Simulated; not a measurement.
BGeH2ClF2: results and run times by method

BGeH2ClF2 (SMILES FB(F)Cl.[GeH2]) has 7 atoms, and is taken here as neutral and with spin multiplicity 1. A run at the MP2/cc-pVTZ level (195 basis functions) took 25 s, on 1 thread of an Intel Xeon at 2.5 GHz (Skylake/Cascade Lake). Every run below took under a minute.

Neighbour distances: B–Cl 1.70 Å, B–F 1.31 Å, Ge–H 1.63 to 1.64 Å. No bond of normal length joins BClF2 and GeH2, which come within 2.93 Å. Single points, computed with an electronic-structure code. Settings: cc-pVTZ (195 functions). Each run used 1 thread of an Intel Xeon at 2.5 GHz (Skylake/Cascade Lake).

Method              Energy (hartree)  Correlation energy (hartree)  Wall time  Notes
PBE-D3(BJ)          −2762.44404       –                             17 s
HF                  −2759.83622       –                             19 s
LC-ωPBE             −2762.63685       –                             24 s
revPBE0-D3(BJ)-ATM  −2762.85425       –                             20 s
ωB97X               −2763.16717       –                             44 s
MP2                 −2760.80286       −0.96661                      25 s       17 frozen orbitals

No ratio to PBE-D3(BJ) is drawn for the higher levels, because of possibly different loads on the hosts. A busy host probably lengthened the runs of PBE-D3(BJ), HF and LC-ωPBE.

The MP2 run was launched with:
    dft run input.yaml --threads 1 --pin off --max-ram 2610MiB --events-out events.jsonl --progress --plain --runs-dir runs

Times are wall-clock times, each measured once on a shared host, where other jobs can slow it. The program was a development build of December 2026, and later builds may differ in speed. Unless noted, its times include a search for a lower state from other starts. Results belong to these settings; their convergence is not shown here.
